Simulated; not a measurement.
Timings for Si3H6O9: PBE, PBE0 and more

Si3H6O9 has 18 atoms, and is taken here as neutral and with spin multiplicity 3, which need not be its ground state. A run at the PBE0-D4/def2-TZVP level (426 basis functions) finished in 41 s, on 4 threads of an Arm Neoverse V1. Every run below took under a minute.

Neighbour distances: Si–O 1.62 to 1.72 Å, O–O 1.48 to 1.60 Å, Si–H 1.48 Å, O–H 0.97 to 0.99 Å. Single points, computed with an electronic-structure code. Settings: def2-TZVP (426 functions); unrestricted; no search from other starts. Each one ran with 4 threads of an Arm Neoverse V1.

Method     Energy (hartree)  Wall time  Notes
PBE-D4     −1548.49620       19 s       started from an earlier run
r²SCAN-D4  −1549.23633       40 s       started from an earlier run
PBE0-D4    −1548.54025       41 s

No ratio to PBE-D4 is drawn for r²SCAN-D4 or PBE0-D4, because of different settings or a start from an earlier run.

The PBE0-D4 run was launched with:
    dft run in.yaml --threads 4 --pin off --events-out ev --progress --plain --max-ram 6963MiB

Each time is the wall time of a single run on a host shared with other jobs, which makes it rough. The times of the program are those of a development build of December 2026. The results hold for the settings shown, and need not be converged.
